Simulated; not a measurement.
# Timings for Li10: PBE, RPA@PBE and more

Li10 has 10 atoms, and is taken here with a charge of −1 and with spin multiplicity 4, which need not be its ground state. A run at the RPA@PBE/def2-TZVPD level (170 basis functions) needed 9.5 s, on 4 threads of an Arm Neoverse V1, building on an earlier run. Every run below took under a minute.

Neighbour distances: Li–Li 2.89 to 3.17 Å. Single points, computed with an electronic-structure code. Settings: def2-TZVPD (170 functions); unrestricted; no search from other starts; started from an earlier run. Each one ran with 4 threads of an Arm Neoverse V1.

| Method | Energy (hartree) | Correlation energy (hartree) | Wall time | Notes |
| --- | --- | --- | --- | --- |
| BLYP | −75.14180 | – | 6.5 s |  |
| PBE | −74.99015 | – | 7.0 s |  |
| r²SCAN | −75.15385 | – | 39 s |  |
| LC-ωPBE | −75.05268 | – | 18 s |  |
| PBE0 | −75.02677 | – | 8.5 s |  |
| ωB97X-V | −75.12132 | – | 51 s |  |
| RPA@PBE | −75.41345 | −0.98350 | 9.5 s | no frozen orbitals |

No ratio to PBE is drawn for the higher levels, because of a start from an earlier run. The highest filled level lies above zero in at least one run, where the extra charge is then held only by the finite basis. ⟨S²⟩ of the unrestricted determinant reaches 4.06, against 3.75 for a pure spin state.

The RPA@PBE run was launched with `dft run in.yaml --threads 4 --pin off --events-out ev --progress --plain --max-ram 3916MiB`.

Each time is the wall time of a single run on a host shared with other jobs, which makes it rough. The program was a development build of December 2026, and later builds may differ in speed. Results belong to these settings; their convergence is not shown here.
